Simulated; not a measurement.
# Timings for VRu2Zn: PBE and r²SCAN

The system is a crystal of composition VRu2Zn. A relaxation of cell and atoms at the r²SCAN level (4 atoms, 14×14×14 k mesh) needed 2.1 min, on 1 thread of an Arm Neoverse V2. Every run below took under five minutes.

Starting cell: 4 atoms, space group Fm-3m, edges of 4.248 Å, angles of 60°, 13.55 Å³ per atom. Relaxations of cell and atoms, run with an electronic-structure code. Settings: a 14×14×14 k mesh; no spin polarisation.

| Method | Basis | Relaxed volume (Å³/atom) | Gap (eV) | Wall time | Hardware |
| --- | --- | --- | --- | --- | --- |
| PBE | PAW, 420 eV | 13.56 | none | 32 s | 1 thread, Arm Neoverse V1 |
| r²SCAN | PAW, 500 eV | 13.24 | none | 2.1 min | 1 thread, Arm Neoverse V2 |

No ratio is drawn from the two times, since the runs differ in hardware and settings.

The r²SCAN run was launched with `dft run input.yaml --threads 1 --pin off --max-ram 2560MiB --backend cpu --events-out ev --progress --plain --runs-dir out`.

Each time is the wall time of a single run on a shared host, where other jobs can slow it. The times of the program are those of a development build of December 2026. The results hold for the settings shown, and need not be converged.
